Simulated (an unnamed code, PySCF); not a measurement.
C7H5N: results and run times by method

C7H5N (SMILES [C-]#[N+]c1ccccc1) has 13 atoms, and is taken here as neutral and with spin multiplicity 1. A run at the CCSD(T)/def2-TZVPP level (318 basis functions) finished in 15 s in the unnamed code, on one NVIDIA H100 GPU and 2 threads of an AMD EPYC 7R13 (Zen 3).

Neighbour distances: C–N 1.17 to 1.38 Å, C–C 1.38 to 1.39 Å, C–H 1.08 Å. Single points, run with the unnamed code. Each run used one NVIDIA H100 GPU and 2 threads of an AMD EPYC 7R13 (Zen 3).

Method      Basis                       Energy (hartree)  Correlation energy (hartree)  HOMO–LUMO gap (eV)  Dipole (D)  Wall time  Notes
LDA         def2-TZVPP (318 functions)  −321.65076        –                             4.39                –           4.8 s
revPBE-D4   def2-TZVPP (318 functions)  −324.53196        –                             4.43                –           6.5 s
B97M-V      def2-TZVPP (318 functions)  −324.58701        –                             4.79                –           12 s
r²SCAN-D4   def2-TZVPP (318 functions)  −324.39016        –                             4.74                4.19        11 s       also forces
HSE06-D4    def2-TZVPP (318 functions)  −324.17771        –                             5.50                –           14 s
PBE0-D4     def2-TZVPP (318 functions)  −324.19621        –                             6.26                –           11 s
r²SCANh-D4  def2-TZVPP (318 functions)  −324.37353        –                             5.43                –           11 s
PBE-QIDH    def2-TZVPP (318 functions)  −324.12753        –                             –                   –           9.5 s      8 frozen orbitals
MP2         def2-QZVPP (606 functions)  −323.87409        −1.33726                      –                   –           12 s       8 frozen orbitals
RPA@PBE     def2-TZVPP (318 functions)  −324.42781        −1.97238                      –                   –           3.8 s      8 frozen orbitals
CCSD(T)     def2-TZVPP (318 functions)  −323.87181        −1.34787                      –                   –           15 s       8 frozen orbitals

No ratio to LDA/def2-TZVPP is drawn for the higher levels, because of different settings or a GPU on a shared host.

Neighbour distances: C–N 1.17 to 1.38 Å, C–C 1.38 to 1.39 Å, C–H 1.08 Å. NMR calculations, computed with PySCF 2.14.0 (with in-house routines). Settings: pcSseg-2 (358 functions); density fitting. Each run used 2 threads of an Intel Xeon 6975P-C (Granite Rapids).

Method   Mean C shielding (ppm)  Mean H shielding (ppm)  HOMO–LUMO gap (eV)
KT3      50.4                    24.22                   4.45
ωB97X-D  39.0                    23.91                   9.67

With matching settings and hardware, ωB97X-D took about as long as KT3.

The CCSD(T)/def2-TZVPP run was launched with:
    dft run in.yaml --threads 2 --pin off --events-out ev --progress --plain --max-ram 32768MiB --backend cuda --devices 0, --max-vram 18GiB

Each time is the wall time of a single run on a host shared with other jobs, which makes it rough. Other jobs may have used the GPU too. The unnamed code was a development build of December 2026, and later builds may differ in speed. Unless noted, its times include a search for a lower state from other starts. Results belong to these settings; their convergence is not shown here.
